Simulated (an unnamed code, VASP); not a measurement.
# Ga8AsP7 at 2 levels of theory: results, times and hardware

The system is a periodic cell of composition Ga8AsP7. A run at the HSE06 level (64 atoms, 1×1×1 k mesh) took 29 s in the unnamed code, on one NVIDIA GB300 GPU and 8 threads of an Arm Neoverse V2.

Cell: 64 atoms, space group P1, edges of 10.931 Å, angles of 90°, 20.41 Å³ per atom. Single point with forces, populations and analysis of states, run with the unnamed code. Settings: plane waves to 420 eV with PAW; a 1×1×1 k mesh; no spin polarisation. HSE06 took 29 s on one NVIDIA GB300 GPU and 8 threads of an Arm Neoverse V2. Result: gap 2.18 eV, largest force 0.064 eV/Å.

The cell is the same as above. Single point with forces, stress and fields on a grid, run with VASP 6.6.1. Settings: plane waves to 500 eV with PAW (As, Ga_d, P); a 1×1×1 shifted k mesh; no spin polarisation; symmetry off. PBEsol result: gap 1.85 eV, pressure −0.1 GPa, largest force 0.032 eV/Å.

The HSE06 run was launched with `dft run in.yaml --threads 8 --pin off --max-ram 118750MiB --runs-dir r --events-out ev --progress --plain --backend cuda --devices 0,`.

Each time is the wall time of a single run on a shared host, where other jobs can slow it. Other jobs may have used the GPU too. The times of the unnamed code are those of a development build of December 2026. Gaps are read on the k mesh, which can miss the band edges. The results hold for the settings shown, and need not be converged.
